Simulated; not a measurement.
# The cost of calculations on AgIn2Se3I

The system is a crystal of composition AgIn2Se3I. A run at the r²SCAN level (14 atoms, 5×5×5 k mesh) took 3.2 min, on 1 thread of an Arm Neoverse V1.

Cell: 14 atoms, space group R-3m, edges of 8.269 Å, angles of 60.5°, 28.86 Å³ per atom. Single points with forces, stress, populations and field gradients, computed with an electronic-structure code. Settings: a 5×5×5 k mesh; no spin polarisation. Each one ran with 1 thread of an Arm Neoverse V1.
- PBE (plane waves to 420 eV with PAW; also fields on a grid): 1.8 min; no gap, pressure −0.2 GPa, largest force 0.118 eV/Å
- r²SCAN (plane waves to 500 eV with PAW): 3.2 min; gap 0.42 eV, pressure −1.9 GPa, largest force 0.168 eV/Å

No cost ratio is given, since the runs differ in settings.

The r²SCAN run was launched with `dft run input.yaml --threads 1 --pin off --max-ram 2560MiB --backend cpu --events-out ev --progress --plain --runs-dir out`.

Times are wall-clock times, each measured once on a host shared with other jobs, which makes it rough. The program was a development build of December 2026, and later builds may differ in speed. Gaps are read on the k mesh, which can miss the band edges. The results hold for the settings shown, and need not be converged.
